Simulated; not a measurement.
# CH3SSi at 6 levels of theory: results, times and hardware

CH3SSi has 6 atoms, and is taken here with a charge of +1 and with spin multiplicity 1. A run at the CCSD(T)/def2-TZVPP level (157 basis functions) needed 11 s, on 2 threads of an Arm Neoverse V2. Every run below took under a minute.

Neighbour distances: C–S 1.66 Å, Si–C 1.64 Å, S–H 1.36 Å, Si–H 1.48 Å. Single points, run with an electronic-structure code. Settings: def2-TZVPP (157 functions). Each one ran with 2 threads of an Arm Neoverse V2.
- PBE-D4: 1.1 s; energy −726.83404 hartree
- r²SCAN-D4: 2.4 s; energy −727.11769 hartree
- B3LYP-D4: 1.5 s; energy −727.24061 hartree
- PBE0-D4: 1.4 s; energy −726.88426 hartree, HOMO–LUMO gap 4.15 eV
- ωB97M-V: 4.8 s; energy −727.12512 hartree
- CCSD(T) (11 frozen orbitals): 11 s; energy −726.18861 hartree, correlation energy −0.50932 hartree

At the same numerical settings on the same kind of machine, r²SCAN-D4 took about 2.3 times as long as PBE-D4, ωB97M-V about 4.6 times and CCSD(T) about 10 times.

The CCSD(T) run was launched with `dft run in.yaml --threads 2 --pin off --events-out ev --progress --plain --max-ram 4352MiB`.

Each time is the wall time of a single run on a shared host, where other jobs can slow it. The times of the program are those of a development build of December 2026. Unless noted, its times include a search for a lower state from other starts. The results hold for the settings shown, and need not be converged.
